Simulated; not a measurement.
# What HF and r²SCAN cost for GaSiPH2F2

GaSiPH2F2 (SMILES [F][Ga]([F])[P]=[SiH2]) has 7 atoms, and is taken here as neutral and with spin multiplicity 1. A run at the r²SCAN-D4/def2-SVP level (106 basis functions) finished in 1.6 s, on 2 threads of an Intel Xeon 6975P-C (Granite Rapids).

Neighbour distances: Ga–P 2.34 Å, Ga–F 1.78 to 1.80 Å, Si–P 2.12 Å, Si–H 1.47 Å. Single points, computed with an electronic-structure code. Each run used 2 threads of an Intel Xeon 6975P-C (Granite Rapids).

| Method | Basis | Energy (hartree) | HOMO–LUMO gap (eV) | Wall time | Notes |
| --- | --- | --- | --- | --- | --- |
| r²SCAN-D4 | def2-SVP (106 functions) | −2755.92511 | 3.32 | 1.6 s | no search from other starts |
| HF | STO-3G (48 functions) | −2720.58051 | – | 0.38 s |  |

No cost ratio is given, since the runs differ in settings.

The r²SCAN-D4/def2-SVP run was launched with `dft run input.yaml --threads 2 --pin off --max-ram 4350MiB --events-out events.jsonl --progress --plain --runs-dir runs`.

Each time is the wall time of a single run on a shared host, where other jobs can slow it. The program was a development build of December 2026, and later builds may differ in speed. Unless noted, its times include a search for a lower state from other starts. Results belong to these settings; their convergence is not shown here.
